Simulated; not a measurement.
C3H3BS at 11 levels of theory: results, times and hardware

C3H3BS (SMILES BC=C=C=S) has 8 atoms, and is taken here as neutral and with spin multiplicity 1. A run at the CCSD(T)/def2-TZVPP level (208 basis functions) took 65 s, on 2 threads of an Arm Neoverse V2.

Neighbour distances include: C–S 1.56 Å, C–C 1.27 to 1.33 Å, B–C 1.55 Å, C–H 1.09 Å. Single points, run with an electronic-structure code. Each one ran with 2 threads of an Arm Neoverse V2.

Method        Basis                       Energy (hartree)  Correlation energy (hartree)  HOMO–LUMO gap (eV)  Dipole (D)  Wall time  Notes
BLYP-D4       def2-TZVPP (208 functions)  −539.08665        –                             0.58                –           2.7 s
revPBE-D4     def2-TZVPP (208 functions)  −539.03332        –                             0.57                –           2.5 s
B97M-V        def2-TZVPP (208 functions)  −539.03541        –                             0.89                –           11 s
r²SCAN-D4     def2-TZVPP (208 functions)  −539.00404        –                             0.76                1.06        6.0 s      also forces
CAM-B3LYP-D4  def2-TZVPP (208 functions)  −539.04186        –                             4.66                –           3.2 s
HSE06-D4      def2-TZVPP (208 functions)  −538.78288        –                             1.62                –           3.0 s
PBE0-D4       def2-TZVPP (208 functions)  −538.79825        –                             2.37                –           2.6 s
PBE-QIDH      def2-TZVPP (208 functions)  −538.67427        –                             –                   –           5.5 s      9 frozen orbitals
MP2           def2-QZVPP (388 functions)  −538.29901        −0.76745                      –                   –           24 s       9 frozen orbitals
RPA@PBE       def2-TZVPP (208 functions)  −538.65344        −1.19182                      –                   –           7.5 s      9 frozen orbitals
CCSD(T)       def2-TZVPP (208 functions)  −538.31017        −0.79529                      –                   –           65 s       9 frozen orbitals

On like hardware and at like settings, PBE-QIDH/def2-TZVPP took about 2.1 times as long as BLYP-D4/def2-TZVPP, RPA@PBE/def2-TZVPP about 2.8 times and CCSD(T)/def2-TZVPP about 24 times. No ratio to BLYP-D4/def2-TZVPP is drawn for r²SCAN-D4/def2-TZVPP or MP2/def2-QZVPP, since the runs differ in settings.

The CCSD(T)/def2-TZVPP run was launched with:
    dft run in.yaml --threads 2 --pin off --events-out ev --progress --plain --max-ram 4352MiB

Each time is the wall time of a single run on a host shared with other jobs, which makes it rough. The program was a development build of December 2026, and later builds may differ in speed. Unless noted, its times include a search for a lower state from other starts. The results hold for the settings shown, and need not be converged.
